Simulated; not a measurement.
# Cu2HgGeS4 at 2 levels of theory: results, times and hardware

The system is a crystal of composition Cu2HgGeS4. A run at the r²SCAN level (8 atoms, 6×6×6 k mesh) needed 27 s, on 2 threads of an Arm Neoverse V2. Every run below took under a minute.

Cell: 8 atoms, space group I-42m, edges of 6.537 Å, angles of 130.2°, 130.2° and 73.1°, 19.89 Å³ per atom. Single points with forces and stress, run with an electronic-structure code. Settings: a 6×6×6 k mesh; no spin polarisation. Each run used 2 threads of an Arm Neoverse V2.
- PBE (plane waves to 420 eV with PAW; also bands on a path): 18 s; gap 0.06 eV, pressure 2.5 GPa, largest force 0.215 eV/Å
- r²SCAN (plane waves to 500 eV with PAW): 27 s; gap 0.31 eV, pressure 0.0 GPa, largest force 0.002 eV/Å

No ratio is drawn from the two times, since the runs differ in settings.

The r²SCAN run was launched with `dft run input.yaml --threads 2 --pin off --max-ram 3686MiB --backend cpu --events-out ev --progress --plain --runs-dir out`.

Each time is the wall time of a single run on a shared host, where other jobs can slow it. The times of the program are those of a development build of December 2026. Gaps are read on the k mesh, which can miss the band edges. Results belong to these settings; their convergence is not shown here.
